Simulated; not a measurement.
# BSnSiPH8 at 11 levels of theory: results, times and hardware

BSnSiPH8 (SMILES B[P]([SiH3])[SnH3]) has 12 atoms, and is taken here as neutral and with spin multiplicity 1. A run at the CCSD(T)/def2-TZVPP level (277 basis functions) needed 88 s, on 4 threads of an Intel Xeon 6975P-C (Granite Rapids). Every run below took under five minutes.

Neighbour distances include: Sn–P 2.48 Å, Si–P 2.23 Å, B–P 1.85 Å, Sn–H 1.70 to 1.71 Å. Single points, run with an electronic-structure code. Settings: core potential. Hardware for each run: 4 threads of an Intel Xeon 6975P-C (Granite Rapids).

| Method | Basis | Energy (hartree) | Correlation energy (hartree) | HOMO–LUMO gap (eV) | Dipole (D) | Wall time | Notes |
| --- | --- | --- | --- | --- | --- | --- | --- |
| BLYP-D4 | def2-TZVPP (277 functions) | −874.73903 | – | 3.58 | – | 2.5 s |  |
| revPBE-D4 | def2-TZVPP (277 functions) | −874.75112 | – | 3.64 | – | 2.5 s |  |
| B97M-V | def2-TZVPP (277 functions) | −874.67170 | – | 4.09 | – | 7.5 s |  |
| r²SCAN-D4 | def2-TZVPP (277 functions) | −874.82016 | – | 4.05 | 1.04 | 4.5 s | also forces |
| HSE06-D4 | def2-TZVPP (277 functions) | −874.51286 | – | 4.67 | – | 4.7 s |  |
| LC-ωPBE | def2-TZVPP (277 functions) | −874.63172 | – | 10.01 | – | 3.1 s |  |
| PBE0-D4 | def2-TZVPP (277 functions) | −874.53170 | – | 5.43 | – | 4.3 s |  |
| B2PLYP | def2-TZVPP (277 functions) | −874.31668 | – | – | – | 8.0 s | 15 frozen orbitals |
| MP2 | def2-QZVPP (519 functions) | −873.36174 | −0.96494 | – | – | 25 s | 15 frozen orbitals |
| RPA@PBE | def2-TZVPP (277 functions) | −873.56200 | −1.25284 | – | – | 6.0 s | 15 frozen orbitals |
| CCSD(T) | def2-TZVPP (277 functions) | −873.18619 | −0.81113 | – | – | 88 s | 15 frozen orbitals |

On like hardware and at like settings, B2PLYP/def2-TZVPP took about 3.3 times as long as BLYP-D4/def2-TZVPP, RPA@PBE/def2-TZVPP about 2.4 times and CCSD(T)/def2-TZVPP about 36 times. No ratio to BLYP-D4/def2-TZVPP is drawn for r²SCAN-D4/def2-TZVPP or MP2/def2-QZVPP, since the runs differ in settings.

The CCSD(T)/def2-TZVPP run was launched with `dft run in.yaml --threads 4 --pin off --events-out ev --progress --plain --max-ram 10444MiB`.

Times are wall-clock times, each measured once on a shared host, where other jobs can slow it. The program was a development build of December 2026, and later builds may differ in speed. Unless noted, its times include a search for a lower state from other starts. Results belong to these settings; their convergence is not shown here.
